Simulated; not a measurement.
# How long does CCSD(T) take for C3H5O?

C3H5O (SMILES [CH2+]C1CO1) has 9 atoms, and is taken here with a charge of +1 and with spin multiplicity 1. A run at the CCSD(T)/def2-TZVPP level (194 basis functions) finished in 61 s, on 2 threads of an Arm Neoverse V1.

Neighbour distances: C–O 1.37 to 1.39 Å, C–C 1.37 to 1.64 Å, C–H 1.09 Å. Single points, run with an electronic-structure code. Settings: def2-TZVPP (194 functions). Each one ran with 2 threads of an Arm Neoverse V1.

| Method | Energy (hartree) | Correlation energy (hartree) | HOMO–LUMO gap (eV) | Wall time | Notes |
| --- | --- | --- | --- | --- | --- |
| PBE-D4 | −191.99965 | – | – | 1.9 s |  |
| r²SCAN-D4 | −192.12109 | – | – | 3.6 s |  |
| B3LYP-D4 | −192.23790 | – | – | 2.6 s |  |
| PBE0-D4 | −192.00900 | – | 6.64 | 3.0 s |  |
| ωB97M-V | −192.14925 | – | – | 8.5 s |  |
| CCSD(T) | −191.83938 | −0.75849 | – | 61 s | 4 frozen orbitals |

On like hardware and at like settings, r²SCAN-D4 took about 1.9 times as long as PBE-D4, ωB97M-V about 4.5 times and CCSD(T) about 32 times.

The CCSD(T) run was launched with `dft run in.yaml --threads 2 --pin off --events-out ev --progress --plain --max-ram 4352MiB`.

Times are wall-clock times, each measured once on a host shared with other jobs, which makes it rough. The program was a development build of December 2026, and later builds may differ in speed. Unless noted, its times include a search for a lower state from other starts. Results belong to these settings; their convergence is not shown here.
